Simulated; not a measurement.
# Timings for C6H18Hf2O: PBE, PBE-QIDH and more

C6H18Hf2O has 27 atoms, and is taken here with a charge of −1 and with spin multiplicity 2. A run at the PBE-QIDH/def2-TZVP level (405 basis functions) needed 86 s, on 4 threads of an Intel Xeon Platinum 8488C (Sapphire Rapids), building on an earlier run. Every run below took under five minutes.

Neighbour distances: Hf–Hf 3.92 Å, Hf–O 1.96 Å, Hf–C 2.23 Å, C–H 1.11 to 1.12 Å. Single points, run with an electronic-structure code. Settings: def2-TZVP (405 functions); unrestricted; no search from other starts; core potential. Each run used 4 threads of an Intel Xeon Platinum 8488C (Sapphire Rapids).
- PBE-D4 (started from an earlier run): 31 s; energy −410.61176 hartree
- PBE0-D4: 2.0 min; energy −410.57867 hartree
- PBE-QIDH (7 frozen orbitals; started from an earlier run): 86 s; energy −410.30473 hartree

No ratio to PBE-D4 is drawn for PBE0-D4 or PBE-QIDH, because of different settings or a start from an earlier run. The highest filled level lies above zero in at least one run, where the extra charge is then held only by the finite basis.

The PBE-QIDH run was launched with `dft run in.yaml --threads 4 --pin off --events-out ev --progress --plain --max-ram 6963MiB`.

Times are wall-clock times, each measured once on a host shared with other jobs, which makes it rough. The program was a development build of December 2026, and later builds may differ in speed. Results belong to these settings; their convergence is not shown here.
